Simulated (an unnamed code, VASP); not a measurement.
# How long does r²SCAN take for KCdF3?

The system is a crystal of composition KCdF3. A relaxation of cell and atoms at the r²SCAN+rVV10 level (10 atoms, 4×4×4 k mesh) took 21 s in the unnamed code, on 4 threads of an Arm Neoverse V1.

Starting cell: 10 atoms, space group Pm-3m, edges of 6.201 Å, angles of 60°, 16.86 Å³ per atom. Relaxation of cell and atoms, run with the unnamed code. Settings: plane waves to 500 eV with PAW; a 4×4×4 k mesh; no spin polarisation. r²SCAN+rVV10 took 21 s on 4 threads of an Arm Neoverse V1. Result: relaxed volume 16.63 Å³/atom, gap 3.78 eV.

The cell is the same as at the start above. Single point, run with VASP 6.6.1. Settings: plane waves to 600 eV with PAW (Cd, F, K_sv); a 4×4×4 k mesh; no spin polarisation; PBEsol. Result: gap 2.94 eV, pressure 0.5 GPa.

The r²SCAN+rVV10 run was launched with `dft run input.yaml --threads 4 --pin off --max-ram 4608MiB --backend cpu --events-out ev --progress --plain --runs-dir out`.

Times are wall-clock times, each measured once on a host shared with other jobs, which makes it rough. The times of the unnamed code are those of a development build of December 2026. Gaps are read on the k mesh, which can miss the band edges. Results belong to these settings; their convergence is not shown here.
